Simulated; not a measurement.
# InH5SeO3 at 2 levels of theory: results, times and hardware

InH5SeO3 (SMILES [OH][InH-]([OH])[O][SeH2+]) has 10 atoms, and is taken here as neutral and with spin multiplicity 1. A run at the r²SCAN-D4/def2-SVP level (125 basis functions) finished in 2.8 s, on 2 threads of an Arm Neoverse V2. Every run below took under ten seconds.

Neighbour distances include: In–O 1.94 to 2.27 Å, Se–O 1.65 Å, In–H 1.65 Å, Se–H 1.49 to 1.51 Å. Single points, computed with an electronic-structure code. Hardware for each run: 2 threads of an Arm Neoverse V2.

| Method | Basis | Energy (hartree) | HOMO–LUMO gap (eV) | Wall time | Notes |
| --- | --- | --- | --- | --- | --- |
| r²SCAN-D4 | def2-SVP (125 functions) | −2819.80932 | 4.65 | 2.8 s | no search from other starts; core potential |
| HF | STO-3G (65 functions) | −8280.75276 | – | 0.79 s |  |

No ratio is drawn from the two times, since the runs differ in settings.

The r²SCAN-D4/def2-SVP run was launched with `dft run input.yaml --threads 2 --pin off --max-ram 5220MiB --events-out events.jsonl --progress --plain --runs-dir runs`.

Times are wall-clock times, each measured once on a host shared with other jobs, which makes it rough. The program was a development build of December 2026, and later builds may differ in speed. Unless noted, its times include a search for a lower state from other starts. Results belong to these settings; their convergence is not shown here.
